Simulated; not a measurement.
# C2H4AlSi at 6 levels of theory: results, times and hardware

C2H4AlSi has 8 atoms, and is taken here with a charge of −1 and with spin multiplicity 1. A run at the CCSD(T)/def2-TZVPPD level (238 basis functions) needed 7.5 min, on 2 threads of an Arm Neoverse V2.

Neighbour distances include: Al–Si 2.61 Å, Si–C 1.68 Å, Al–C 2.04 to 2.11 Å, C–C 1.41 Å. Single points, run with an electronic-structure code. Settings: def2-TZVPPD (238 functions). Each one ran with 2 threads of an Arm Neoverse V2.

| Method | Energy (hartree) | Correlation energy (hartree) | HOMO–LUMO gap (eV) | Wall time | Notes |
| --- | --- | --- | --- | --- | --- |
| PBE-D4 | −610.18724 | – | – | 3.0 s |  |
| r²SCAN-D4 | −610.47017 | – | – | 5.5 s |  |
| B3LYP-D4 | −610.62611 | – | – | 4.1 s |  |
| PBE0-D4 | −610.23896 | – | 4.71 | 4.0 s |  |
| ωB97M-V | −610.49011 | – | – | 15 s |  |
| CCSD(T) | −609.50906 | −0.61142 | – | 7.5 min | 12 frozen orbitals |

With matching settings and hardware, r²SCAN-D4 took about 1.9 times as long as PBE-D4, ωB97M-V about 5.1 times and CCSD(T) about 150 times.

The CCSD(T) run was launched with `dft run in.yaml --threads 2 --pin off --events-out ev --progress --plain --max-ram 4352MiB`.

Times are wall-clock times, each measured once on a shared host, where other jobs can slow it. The times of the program are those of a development build of December 2026. Unless noted, its times include a search for a lower state from other starts. Results belong to these settings; their convergence is not shown here.
